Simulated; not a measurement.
# How long does PBE0 take for Al2Si5?

Al2Si5 has 7 atoms, and is taken here with a charge of −1 and with spin multiplicity 2. A run at the PBE0-D4/def2-TZVPD level (301 basis functions) finished in 35 s, on 4 threads of an Arm Neoverse V2.

Neighbour distances: Si–Si 2.30 to 2.72 Å, Al–Si 2.39 to 2.63 Å. Single points, run with an electronic-structure code. Settings: def2-TZVPD (301 functions); unrestricted; no search from other starts. Each run used 4 threads of an Arm Neoverse V2.

| Method | Energy (hartree) | Wall time | Notes |
| --- | --- | --- | --- |
| PBE-D4 | −1931.48943 | 12 s | started from an earlier run |
| r²SCAN-D4 | −1932.27047 | 32 s | started from an earlier run |
| PBE0-D4 | −1931.63866 | 35 s |  |

No ratio to PBE-D4 is drawn for r²SCAN-D4 or PBE0-D4, because of different settings or a start from an earlier run.

The PBE0-D4 run was launched with `dft run in.yaml --threads 4 --pin off --events-out ev --progress --plain --max-ram 4787MiB`.

Each time is the wall time of a single run on a shared host, where other jobs can slow it. The times of the program are those of a development build of December 2026. The results hold for the settings shown, and need not be converged.
